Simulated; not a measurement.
# The cost of calculations on ZnGa11P12

The system is a supercell of composition ZnGa11P12 with a charge of −1 per cell. A run at the HSE06 level (24 atoms, 1×1×1 shifted k mesh) needed 7.9 s, on one NVIDIA H100 GPU and 4 threads of an AMD EPYC 7R13 (Zen 3).

Cell: 24 atoms, edges of 7.691, 7.691 and 11.537 Å, angles of 60°, 20.11 Å³ per atom. Single points with forces, populations and analysis of states, run with an electronic-structure code. Settings: a 1×1×1 shifted k mesh; no spin polarisation; symmetry off.
- r²SCAN (plane waves to 500 eV with PAW): 15 s on 4 threads of an AMD EPYC 7R13 (Zen 3); gap 2.24 eV, largest force 0.135 eV/Å
- HSE06 (plane waves to 420 eV with PAW): 7.9 s on one NVIDIA H100 GPU and 4 threads of an AMD EPYC 7R13 (Zen 3); largest force 0.244 eV/Å

No cost ratio is given, since the runs differ in hardware and settings. At one k point in this cell, the results of HSE06 may be off.

The HSE06 run was launched with `dft run in.yaml --threads 4 --pin off --max-ram 42750MiB --runs-dir r --events-out ev --progress --plain --backend cuda --devices 0, --max-vram 37GiB`.

Times are wall-clock times, each measured once on a shared host, where other jobs can slow it. Other jobs may have used the GPU too. The times of the program are those of a development build of December 2026. Gaps lie between the cell's highest filled and lowest empty level on the k mesh. The 1×1×1 mesh is coarse, and a denser one would cost more. Results belong to these settings; their convergence is not shown here.
